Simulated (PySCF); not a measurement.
# What CAM-B3LYP and PBE0 cost for C6H5Cl

C6H5Cl (SMILES CC#CC#CCCl) has 12 atoms, and is taken here as neutral and with spin multiplicity 1. An NMR calculation at the PBE0/6-311+G(2d,p) level (227 basis functions) finished in 44 s in PySCF, on 1 thread of an Arm Neoverse V2. Every run below took under a minute.

Neighbour distances: C–Cl 1.81 Å, C–C 1.21 to 1.44 Å, C–H 1.09 Å. NMR calculations, run with PySCF 2.14.0 (with in-house routines). Settings: density fitting. Each one ran with 1 thread of an Arm Neoverse V2.

| Method | Basis | Mean C shielding (ppm) | Mean H shielding (ppm) | HOMO–LUMO gap (eV) | Wall time | Notes |
| --- | --- | --- | --- | --- | --- | --- |
| CAM-B3LYP | aug-cc-pVDZ (210 functions) | 143.0 | 28.71 | 8.25 | 29 s | continuum solvent, chloroform |
| PBE0 | 6-311+G(2d,p) (227 functions) | 129.7 | 28.82 | 5.95 | 44 s | continuum solvent, benzene; also field gradients |

No ratio is drawn from the two times, since the runs differ in settings.

Times are wall-clock times, each measured once on a host shared with other jobs, which makes it rough. Results belong to these settings; their convergence is not shown here.
